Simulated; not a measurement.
What PBE and CCSD(T) cost for MgSiH2O

MgSiH2O (SMILES [O]1[Mg][SiH2]1) has 5 atoms, and is taken here as neutral and with spin multiplicity 1. A run at the CCSD(T)/def2-TZVPP level (133 basis functions) took 9.5 s, on 2 threads of an Intel Xeon Platinum 8488C (Sapphire Rapids). Every run below took under ten seconds.

Neighbour distances: Mg–Si 2.50 Å, Si–O 1.60 Å, Mg–O 1.92 Å, Si–H 1.49 Å. Single points, run with an electronic-structure code. Settings: def2-TZVPP (133 functions). Each run used 2 threads of an Intel Xeon Platinum 8488C (Sapphire Rapids).

Method     Energy (hartree)  Correlation energy (hartree)  HOMO–LUMO gap (eV)  Wall time  Notes
PBE-D4     −565.69486        –                             –                   1.8 s
r²SCAN-D4  −565.95354        –                             –                   2.0 s
B3LYP-D4   −566.09218        –                             –                   1.1 s
PBE0-D4    −565.73289        –                             2.36                1.0 s
ωB97M-V    −565.98338        –                             –                   3.4 s
CCSD(T)    −565.21015        −0.60615                      –                   9.5 s      7 frozen orbitals

On like hardware and at like settings, r²SCAN-D4 took about 1.1 times as long as PBE-D4, ωB97M-V about 1.9 times and CCSD(T) about 5.4 times.

The CCSD(T) run was launched with:
    dft run in.yaml --threads 2 --pin off --events-out ev --progress --plain --max-ram 4352MiB

Each time is the wall time of a single run on a shared host, where other jobs can slow it. The program was a development build of December 2026, and later builds may differ in speed. Unless noted, its times include a search for a lower state from other starts. Results belong to these settings; their convergence is not shown here.
